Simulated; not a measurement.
# How long does r²SCAN take for C2H9AlO2?

C2H9AlO2 (SMILES C[O][AlH2-][OH+]C) has 14 atoms, and is taken here as neutral and with spin multiplicity 1. A run at the r²SCAN-D4/def2-SVP level (119 basis functions) took 2.1 s, on 2 threads of an Intel Xeon Platinum 8259CL (Cascade Lake). Every run below took under ten seconds.

Neighbour distances include: Al–O 1.66 to 1.90 Å, C–O 1.39 to 1.42 Å, Al–H 1.55 to 1.56 Å, O–H 0.97 Å. Single points, computed with an electronic-structure code. Each one ran with 2 threads of an Intel Xeon Platinum 8259CL (Cascade Lake).

| Method | Basis | Energy (hartree) | HOMO–LUMO gap (eV) | Wall time | Notes |
| --- | --- | --- | --- | --- | --- |
| r²SCAN-D4 | def2-SVP (119 functions) | −474.11789 | 5.53 | 2.1 s | no search from other starts |
| HF | STO-3G (38 functions) | −466.76047 | – | 0.32 s |  |

No ratio is drawn from the two times, since the runs differ in settings.

The r²SCAN-D4/def2-SVP run was launched with `dft run input.yaml --threads 2 --pin off --max-ram 5220MiB --events-out events.jsonl --progress --plain --runs-dir runs`.

Times are wall-clock times, each measured once on a shared host, where other jobs can slow it. The program was a development build of December 2026, and later builds may differ in speed. Unless noted, its times include a search for a lower state from other starts. The results hold for the settings shown, and need not be converged.
